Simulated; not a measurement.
# How long does r²SCAN take for Hf15?

The system is a supercell of composition Hf15. A run at the r²SCAN level (15 atoms, 3×3×2 k mesh) took 7.4 s, on one NVIDIA H100 GPU and 2 threads of an AMD EPYC 7R13 (Zen 3).

Cell: 15 atoms, edges of 6.411, 6.411 and 10.122 Å, angles of 90°, 90° and 120°, 24.02 Å³ per atom. Single points with forces, computed with an electronic-structure code. Settings: no spin polarisation. Each one ran with one NVIDIA H100 GPU and 2 threads of an AMD EPYC 7R13 (Zen 3).

| Method | Basis | k mesh | Gap (eV) | Largest force (eV/Å) | Wall time |
| --- | --- | --- | --- | --- | --- |
| PBE | PAW (an earlier set), 420 eV | 6×6×4 | none | 0.087 | 19 s |
| r²SCAN | PAW (an earlier set), 500 eV | 3×3×2 | none | 0.063 | 7.4 s |

No cost ratio is given, since the runs differ in settings.

Times are wall-clock times, each measured once on a host shared with other jobs, which makes it rough. Other jobs may have used the GPU too. The program was a development build of December 2026, and later builds may differ in speed. The results hold for the settings shown, and need not be converged.
